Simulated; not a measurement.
# Timings for MgLa35O54: PBE and r²SCAN

The system is a supercell of composition MgLa35O54 with a charge of +1 per cell. A run at the r²SCAN level (90 atoms, 1×1×1 k mesh) finished in 38 s, on 8 threads of an Intel Xeon Platinum 8488C (Sapphire Rapids).

Cell: 90 atoms, edges of 11.822, 11.822 and 12.376 Å, angles of 90°, 90° and 120°, 16.64 Å³ per atom. Single points with forces, run with an electronic-structure code. Settings: a 1×1×1 k mesh; no spin polarisation.

| Method | Basis | Gap (eV) | Largest force (eV/Å) | Wall time | Hardware | Notes |
| --- | --- | --- | --- | --- | --- | --- |
| PBE | PAW (an earlier set), 420 eV | none | 0.020 | 13 s | 8 threads, Intel Xeon Platinum 8375C (Ice Lake) | started from an earlier run |
| r²SCAN | PAW (an earlier set), 500 eV | none | 0.091 | 38 s | 8 threads, Intel Xeon Platinum 8488C (Sapphire Rapids) |  |

No ratio is drawn from the two times, since the runs differ in hardware and settings.

The r²SCAN run was launched with `dft run input.yaml --threads 8 --pin off --max-ram 19783MiB --backend cpu --events-out ev --progress --plain --runs-dir out`.

Each time is the wall time of a single run on a shared host, where other jobs can slow it. The program was a development build of December 2026, and later builds may differ in speed. The 1×1×1 mesh is coarse, and a denser one would cost more. Results belong to these settings; their convergence is not shown here.
